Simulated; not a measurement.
# What PBE and CCSD(T) cost for C2H6BClOSi

C2H6BClOSi (SMILES C=C(O)B([SiH3])Cl) has 12 atoms, and is taken here as neutral and with spin multiplicity 1. A run at the CCSD(T)/def2-TZVPP level (292 basis functions) needed 5.1 min, on 4 threads of an Arm Neoverse V2. Every run below took under ten minutes.

Neighbour distances include: B–Cl 1.75 Å, B–Si 2.02 Å, C–O 1.36 Å, C–C 1.34 Å. Single points, run with an electronic-structure code. Each run used 4 threads of an Arm Neoverse V2.

| Method | Basis | Energy (hartree) | Correlation energy (hartree) | HOMO–LUMO gap (eV) | Dipole (D) | Wall time | Notes |
| --- | --- | --- | --- | --- | --- | --- | --- |
| PBE-D4 | def2-TZVPP (292 functions) | −929.13008 | – | 2.87 | 2.52 | 3.1 s | also forces |
| r²SCAN-D4 | def2-TZVPP (292 functions) | −929.52990 | – | 3.25 | 2.54 | 6.0 s | also forces |
| PBE0-D4 | def2-TZVPP (292 functions) | −929.20830 | – | 4.90 | – | 4.1 s |  |
| ωB97M-V | def2-TZVPP (292 functions) | −929.56626 | – | 9.10 | 2.44 | 15 s | also forces |
| ωB97X-V | def2-TZVPP (292 functions) | −929.51811 | – | 9.32 | – | 10 s |  |
| B2PLYP | def2-TZVPP (292 functions) | −929.28709 | – | – | – | 8.5 s | 14 frozen orbitals |
| MP2 | def2-QZVPP (548 functions) | −928.38004 | −1.04297 | – | – | 35 s | 14 frozen orbitals |
| CCSD(T) | def2-TZVPP (292 functions) | −928.37918 | −1.07135 | – | – | 5.1 min | 14 frozen orbitals |

At the same numerical settings on the same kind of machine, r²SCAN-D4/def2-TZVPP took about 2.0 times as long as PBE-D4/def2-TZVPP, and ωB97M-V/def2-TZVPP about 4.9 times. No ratio to PBE-D4/def2-TZVPP is drawn for the other higher levels, since the runs differ in settings.

The CCSD(T)/def2-TZVPP run was launched with `dft run in.yaml --threads 4 --pin off --events-out ev --progress --plain --max-ram 10444MiB`.

Times are wall-clock times, each measured once on a host shared with other jobs, which makes it rough. The program was a development build of December 2026, and later builds may differ in speed. Unless noted, its times include a search for a lower state from other starts. Results belong to these settings; their convergence is not shown here.
